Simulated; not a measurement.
# The cost of calculations on InICl2

InICl2 has 4 atoms, and is taken here with a charge of −1 and with spin multiplicity 2. A run at the PBE0-D4/def2-TZVPD level (207 basis functions) finished in 10 s, on 4 threads of an Arm Neoverse V2, building on an earlier run. Every run below took under a minute.

Neighbour distances: In–I 2.64 Å, In–Cl 2.33 Å. Single points, computed with an electronic-structure code. Settings: def2-TZVPD (207 functions); unrestricted; no search from other starts; core potential; started from an earlier run. Hardware for each run: 4 threads of an Arm Neoverse V2.

| Method | Energy (hartree) | Wall time |
| --- | --- | --- |
| PBE-D4 | −1408.11335 | 4.3 s |
| r²SCAN-D4 | −1408.62196 | 12 s |
| PBE0-D4 | −1408.20901 | 10 s |

No ratio to PBE-D4 is drawn for r²SCAN-D4 or PBE0-D4, because of a start from an earlier run. The highest filled level lies above zero in at least one run, where the extra charge is then held only by the finite basis.

The PBE0-D4 run was launched with `dft run in.yaml --threads 4 --pin off --events-out ev --progress --plain --max-ram 3916MiB`.

Times are wall-clock times, each measured once on a shared host, where other jobs can slow it. The program was a development build of December 2026, and later builds may differ in speed. Results belong to these settings; their convergence is not shown here.
